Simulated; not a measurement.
# Timings for AlClF3: PBE, CCSD(T) and more

AlClF3 (SMILES [Cl-].[F][Al]([F])[F]) has 5 atoms, and is taken here with a charge of −1 and with spin multiplicity 1. A run at the CCSD(T)/def2-TZVPPD level (219 basis functions) needed 86 s, on 4 threads of an Arm Neoverse V1. Every run below took under five minutes.

Neighbour distances: Al–F 1.68 Å. No bond of normal length joins Cl and AlF3, which come within 3.27 Å. Single points, run with an electronic-structure code. Settings: def2-TZVPPD (219 functions). Each run used 4 threads of an Arm Neoverse V1.

| Method | Energy (hartree) | Correlation energy (hartree) | HOMO–LUMO gap (eV) | Wall time | Notes |
| --- | --- | --- | --- | --- | --- |
| PBE-D4 | −1002.06418 | – | – | 1.2 s |  |
| r²SCAN-D4 | −1002.49282 | – | – | 3.1 s |  |
| B3LYP-D4 | −1002.71685 | – | – | 2.2 s |  |
| PBE0-D4 | −1002.11482 | – | 5.20 | 2.1 s |  |
| ωB97M-V | −1002.56599 | – | – | 6.0 s |  |
| CCSD(T) | −1001.31168 | −1.08691 | – | 86 s | 13 frozen orbitals |

At the same numerical settings on the same kind of machine, r²SCAN-D4 took about 2.5 times as long as PBE-D4, ωB97M-V about 4.8 times and CCSD(T) about 69 times.

The CCSD(T) run was launched with `dft run in.yaml --threads 4 --pin off --events-out ev --progress --plain --max-ram 9574MiB`.

Each time is the wall time of a single run on a shared host, where other jobs can slow it. The program was a development build of December 2026, and later builds may differ in speed. Unless noted, its times include a search for a lower state from other starts. Results belong to these settings; their convergence is not shown here.
